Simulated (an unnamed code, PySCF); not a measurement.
# What PBE and CCSD(T) cost for C6H8

C6H8 (SMILES C=CCC#CC) has 14 atoms, and is taken here as neutral and with spin multiplicity 1. A run at the CCSD(T)/def2-TZVPP level (298 basis functions) finished in 19 min in the unnamed code, on 4 threads of an Arm Neoverse V1.

Neighbour distances: C–C 1.20 to 1.50 Å, C–H 1.08 to 1.10 Å. Single points, computed with the unnamed code. Hardware for each run: 4 threads of an Arm Neoverse V1.

| Method | Basis | Energy (hartree) | Correlation energy (hartree) | HOMO–LUMO gap (eV) | Dipole (D) | Wall time | Notes |
| --- | --- | --- | --- | --- | --- | --- | --- |
| PBE-D4 | def2-TZVPP (298 functions) | −233.13973 | – | 5.16 | 0.41 | 3.4 s | also forces |
| r²SCAN-D4 | def2-TZVPP (298 functions) | −233.30573 | – | 5.61 | 0.42 | 6.0 s | also forces |
| PBE0-D4 | def2-TZVPP (298 functions) | −233.16752 | – | 7.39 | – | 3.7 s |  |
| ωB97M-V | def2-TZVPP (298 functions) | −233.33799 | – | 11.72 | 0.36 | 15 s | also forces |
| ωB97X-V | def2-TZVPP (298 functions) | −233.38182 | – | 11.98 | – | 9.5 s |  |
| B2PLYP | def2-TZVPP (298 functions) | −233.23807 | – | – | – | 8.5 s | 6 frozen orbitals |
| MP2 | def2-QZVPP (582 functions) | −232.91061 | −1.02639 | – | – | 48 s | 6 frozen orbitals |
| CCSD(T) | def2-TZVPP (298 functions) | −232.93097 | −1.05687 | – | – | 19 min | 6 frozen orbitals |

On like hardware and at like settings, r²SCAN-D4/def2-TZVPP took about 1.8 times as long as PBE-D4/def2-TZVPP, and ωB97M-V/def2-TZVPP about 4.5 times. No ratio to PBE-D4/def2-TZVPP is drawn for the other higher levels, since the runs differ in settings.

Neighbour distances: C–C 1.20 to 1.50 Å, C–H 1.08 to 1.10 Å. TDDFT calculations with polarisability, computed with PySCF 2.14.0 (with in-house routines). Settings: def2-SVPD (184 functions); density fitting. Each run used 1 thread of an Intel Xeon Platinum 8488C (Sapphire Rapids).

| Method | Lowest singlet excitation (eV) | HOMO–LUMO gap (eV) | Notes |
| --- | --- | --- | --- |
| LDA | 5.17 | 5.14 | 6 singlets and 5 triplets |
| PBE0 | 6.21 | 7.43 | 6 singlets and 2 triplets |

The CCSD(T)/def2-TZVPP run was launched with `dft run in.yaml --threads 4 --pin off --events-out ev --progress --plain --max-ram 10444MiB`.

Times are wall-clock times, each measured once on a host shared with other jobs, which makes it rough. The unnamed code was a development build of December 2026, and later builds may differ in speed. Unless noted, its times include a search for a lower state from other starts. Results belong to these settings; their convergence is not shown here.
